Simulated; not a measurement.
# The cost of calculations on KH

The system is a crystal of composition KH. A run at the HSE06 level (2 atoms, 6×6×6 k mesh) took 7.8 min, on 1 thread of an Arm Neoverse N1.

Cell: 2 atoms, space group F-43m, edges of 4.392 Å, angles of 60°, 29.96 Å³ per atom. Single points, computed with an electronic-structure code. Settings: plane waves to 420 eV with PAW; a 6×6×6 k mesh; no spin polarisation. Hardware for each run: 1 thread of an Arm Neoverse N1.

| Method | Gap (eV) | Pressure (GPa) | Wall time | Notes |
| --- | --- | --- | --- | --- |
| PBE | 3.64 | – | 4.2 s | started from an earlier run; also analysis of states |
| PBEsol | 3.50 | −0.4 | 24 s | also forces, stress, bands on a path, DOS, Bader charges, populations and fields on a grid |
| HSE06 | 4.60 | −0.1 | 7.8 min | also forces, stress, bands on a path, DOS, populations and fields on a grid |

No ratio to PBE is drawn for HSE06, since the runs differ in settings. The gap is 0.96 eV wider with HSE06 than with PBE.

The HSE06 run was launched with `dft run input.yaml --threads 1 --pin off --max-ram 2048MiB --backend cpu --events-out ev --progress --plain --runs-dir out`.

Times are wall-clock times, each measured once on a host shared with other jobs, which makes it rough. The program was a development build of December 2026, and later builds may differ in speed. Gaps are read on the k mesh, which can miss the band edges. The results hold for the settings shown, and need not be converged.
